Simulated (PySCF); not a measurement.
# How long does CCSD(T) take for C3H9V?

C3H9V (SMILES [CH3][V]([CH3])[CH3]) has 13 atoms, and is taken here as neutral and with spin multiplicity 1. A run at the CCSD(T)/3-21G level (72 basis functions) finished in 35 s in PySCF, on 1 thread of an Intel Xeon at 2.5 GHz (Skylake/Cascade Lake). Every run below took under five minutes.

Neighbour distances: V–C 1.98 Å, C–H 1.09 to 1.11 Å. Single points, run with PySCF 2.14.0. Each run used 1 thread of an Intel Xeon at 2.5 GHz (Skylake/Cascade Lake).

| Method | Basis | Energy (hartree) | Correlation energy (hartree) | HOMO–LUMO gap (eV) | Dipole (D) | Wall time | Notes |
| --- | --- | --- | --- | --- | --- | --- | --- |
| PBE | 6-31G** (121 functions) | −1063.15950 | – | 0.23 | 0.35 | 2.9 min | also forces |
| HF | cc-pVDZ (130 functions) | −1061.59655 | – | 11.14 | 1.97 | 2.4 min | also forces |
| B3LYP | 6-31G* (102 functions) | −1063.58061 | – | 3.11 | 0.30 | 2.0 min | Cartesian functions; also forces |
| PBE0 | cc-pVDZ (130 functions) | −1063.27819 | – | 3.62 | 0.42 | 4.6 min | also forces |
| CCSD(T) | 3-21G (72 functions) | −1056.89553 | −0.56080 | – | – | 35 s | 8 frozen orbitals |

On like hardware and at like settings, PBE0/cc-pVDZ took about 1.9 times as long as HF/cc-pVDZ. No ratio to HF/cc-pVDZ is drawn for B3LYP/6-31G* or CCSD(T)/3-21G, since the runs differ in settings.

The CCSD(T)/3-21G run was launched with `OMP_NUM_THREADS=1 python calc.py`.

Each time is the wall time of a single run on a shared host, where other jobs can slow it. Results belong to these settings; their convergence is not shown here.
